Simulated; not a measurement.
COTe at 2 levels of theory: results, times and hardware

COTe (SMILES O=C=[Te]) has 3 atoms, and is taken here as neutral and with spin multiplicity 3, which need not be its ground state. A run at the PBE0/def2-TZVPD level (136 basis functions) finished in 9.0 s, on 1 thread of an AMD EPYC 9R45 (Zen 5). Every run below took under ten seconds.

Neighbour distances: C–Te 1.95 Å, C–O 1.15 Å. Single point, computed with an electronic-structure code. Settings: def2-TZVPD (136 functions); unrestricted; core potential. PBE0 took 9.0 s on 1 thread of an AMD EPYC 9R45 (Zen 5). Result: energy −381.15959 hartree.

Another geometry was used too. Neighbour distances: C–Te 1.90 Å, C–O 1.16 Å. Single point, computed with an electronic-structure code. Settings: def2-SVP (54 functions); unrestricted; no search from other starts; core potential. r²SCAN-D4 took 5.7 s on 1 thread of an AMD EPYC 9R45 (Zen 5). Result: energy −381.16336 hartree.

The PBE0/def2-TZVPD run was launched with:
    dft run input.yaml --threads 1 --pin off --max-ram 2610MiB --events-out events.jsonl --progress --plain --runs-dir runs

Times are wall-clock times, each measured once on a shared host, where other jobs can slow it. The program was a development build of December 2026, and later builds may differ in speed. Unless noted, its times include a search for a lower state from other starts. The results hold for the settings shown, and need not be converged.
